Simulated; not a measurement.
# C4H6O2Si at 3 levels of theory: results, times and hardware

C4H6O2Si (SMILES Oc1ccc([SiH3])o1) has 13 atoms, and is taken here as neutral and with spin multiplicity 1. A run at the CCSD(T)/def2-SVP level (132 basis functions) finished in 24 s, on 2 threads of an Intel Xeon Platinum 8375C (Ice Lake). Every run below took under a minute.

Neighbour distances include: Si–C 1.86 Å, C–O 1.34 to 1.40 Å, C–C 1.38 to 1.43 Å, Si–H 1.50 to 1.51 Å. Single points, computed with an electronic-structure code. Hardware for each run: 2 threads of an Intel Xeon Platinum 8375C (Ice Lake).

| Method | Basis | Energy (hartree) | Correlation energy (hartree) | Wall time | Notes |
| --- | --- | --- | --- | --- | --- |
| MP2 | def2-TZVPP (312 functions) | −594.93950 | −1.22287 | 13 s | 11 frozen orbitals |
| CCSD(T) | def2-SVP (132 functions) | −594.32918 | −1.06869 | 24 s | 11 frozen orbitals |

No cost ratio is given, since the runs differ in settings.

Another geometry was used too. Neighbour distances include: Si–C 1.87 Å, C–O 1.33 to 1.37 Å, C–C 1.36 to 1.41 Å, Si–H 1.46 Å. Single point, computed with an electronic-structure code. Settings: def2-SVP (132 functions); no search from other starts. r²SCAN-D4 took 2.8 s on 2 threads of an Intel Xeon Platinum 8375C (Ice Lake). Result: energy −595.43354 hartree, HOMO–LUMO gap 4.67 eV.

The CCSD(T)/def2-SVP run was launched with `dft run input.yaml --threads 2 --pin off --max-ram 5220MiB --events-out events.jsonl --progress --plain --runs-dir runs`.

Each time is the wall time of a single run on a shared host, where other jobs can slow it. The times of the program are those of a development build of December 2026. Unless noted, its times include a search for a lower state from other starts. Results belong to these settings; their convergence is not shown here.
